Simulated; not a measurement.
How long does HSE06 take for Li32Te13Se3?

The system is a periodic cell of composition Li32Te13Se3. A run at the HSE06 level (96 atoms, 1×1×1 k mesh) took 40 s, on one NVIDIA GB200 GPU and 8 threads of an Arm Neoverse V2.

Cell: 96 atoms, space group P1, edges of 12.706 Å, angles of 90°, 21.37 Å³ per atom. Single point with forces, populations and analysis of states, run with an electronic-structure code. Settings: plane waves to 420 eV with PAW; a 1×1×1 k mesh; no spin polarisation. HSE06 took 40 s on one NVIDIA GB200 GPU and 8 threads of an Arm Neoverse V2. Result: gap 3.16 eV, largest force 0.010 eV/Å.

Starting cell: 96 atoms, space group P1, edges of 12.696 Å, angles of 90°, 21.32 Å³ per atom. Relaxation of the atoms and part of the cell, run with an electronic-structure code. Further output: populations. Settings: plane waves to 420 eV with PAW; a 1×1×1 shifted k mesh; no spin polarisation; symmetry off. PBEsol took 6.1 s on one NVIDIA GB200 GPU and 8 threads of an Arm Neoverse V2. Result: relaxed volume 21.37 Å³/atom, gap 2.86 eV.

The HSE06 run was launched with:
    dft run in.yaml --threads 8 --pin off --max-ram 118750MiB --runs-dir r --events-out ev --progress --plain --backend cuda --devices 0, --max-vram 170GiB

Each time is the wall time of a single run on a shared host, where other jobs can slow it. Other jobs may have used the GPU too. The times of the program are those of a development build of December 2026. Gaps are read on the k mesh, which can miss the band edges. Results belong to these settings; their convergence is not shown here.
